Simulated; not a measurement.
# Cu5H6: results and run times by method

Cu5H6 has 11 atoms, and is taken here with a charge of +1 and with spin multiplicity 1. A run at the PBE0-D4/def2-TZVP level (261 basis functions) needed 9.0 s, on 4 threads of an Intel Xeon Platinum 8488C (Sapphire Rapids). Every run below took under a minute.

Neighbour distances: Cu–Cu 2.33 to 2.87 Å, Cu–H 1.60 to 1.89 Å. Single points, computed with an electronic-structure code. Settings: def2-TZVP (261 functions); no search from other starts. Each one ran with 4 threads of an Intel Xeon Platinum 8488C (Sapphire Rapids).
- PBE-D4 (started from an earlier run): 3.8 s; energy −8204.86759 hartree, HOMO–LUMO gap 1.17 eV
- PBE0-D4: 9.0 s; energy −8204.80315 hartree, HOMO–LUMO gap 2.91 eV
- r²SCANh-D4 (started from an earlier run): 12 s; energy −8205.89067 hartree, HOMO–LUMO gap 2.03 eV

No ratio to PBE-D4 is drawn for PBE0-D4 or r²SCANh-D4, because of different settings or a start from an earlier run.

The PBE0-D4 run was launched with `dft run in.yaml --threads 4 --pin off --events-out ev --progress --plain --max-ram 4787MiB`.

Times are wall-clock times, each measured once on a host shared with other jobs, which makes it rough. The program was a development build of December 2026, and later builds may differ in speed. Results belong to these settings; their convergence is not shown here.
